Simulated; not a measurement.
GeH5F: results and run times by method

GeH5F has 7 atoms, and is taken here as neutral and with spin multiplicity 1. A geometry optimisation at the PBE0/def2-SVP level (71 basis functions) finished in 29 s, on 1 thread of an Arm Neoverse V2. Every run below took under a minute.

Neighbour distances at the start: Ge–F 1.72 Å, Ge–H 1.54 Å, H–H 0.72 Å. No bond of normal length joins GeH3F and H2, which come within 2.13 Å. Geometry optimisation, run with an electronic-structure code. Settings: def2-SVP (71 functions). PBE0 took 29 s on 1 thread of an Arm Neoverse V2. Result: energy −2179.12884 hartree, dipole 2.38 D.

Neighbour distances at the start: Ge–F 1.77 Å, Ge–H 1.55 Å, H–H 0.71 Å. No bond of normal length joins GeH3F and H2, which come within 2.18 Å. Geometry optimisation, computed with an electronic-structure code. Settings: def2-SVP (71 functions); unrestricted. PBE-D4 took 11 s on 2 threads of an Intel Xeon Platinum 8559C (Emerald Rapids). Result: energy −2179.06915 hartree, dipole 2.25 D.

The PBE0 run was launched with:
    dft run input.yaml --threads 1 --pin off --max-ram 2048MiB --backend cpu --events-out ev --progress --plain --runs-dir out

Each time is the wall time of a single run on a shared host, where other jobs can slow it. The times of the program are those of a development build of December 2026. Unless noted, its times include a search for a lower state from other starts. The results hold for the settings shown, and need not be converged.
